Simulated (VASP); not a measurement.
# Co at 2 levels of theory: results, times and hardware

The system is a crystal of composition Co. A relaxation of cell and atoms at the r²SCAN level (1 atom, 8×8×8 k mesh) finished in 3.3 min in VASP, with 1 MPI rank on an AMD EPYC 7R13 (Zen 3). Every run below took under five minutes.

Starting cell: 1 atom, space group Pm-3m, edges of 2.247 Å, angles of 90°, 11.35 Å³ per atom. Relaxations of cell and atoms, run with VASP 6.6.1. Further output: populations. Settings: plane waves to 600 eV with PAW (Co); an 8×8×8 k mesh; spin-polarised.
- PBEsol: 17 s with 1 MPI rank on an AMD EPYC 9R45 (Zen 5); relaxed volume 11.99 Å³/atom, no gap, net moment 1.76 μB
- r²SCAN: 3.3 min with 1 MPI rank on an AMD EPYC 7R13 (Zen 3); relaxed volume 12.55 Å³/atom, no gap, net moment 2.04 μB

No cost ratio is given, since the runs differ in hardware and settings. The cell relaxes to 12.55 Å³ per atom with r²SCAN, against 11.99 with PBEsol. The time of r²SCAN includes a first step with PBE, which took 17 s.

Each step of the r²SCAN run was launched with `mpirun -np 1 vasp_std > vasp.out`.

Each time is the wall time of a single run on a host shared with other jobs, which makes it rough. The results hold for the settings shown, and need not be converged.
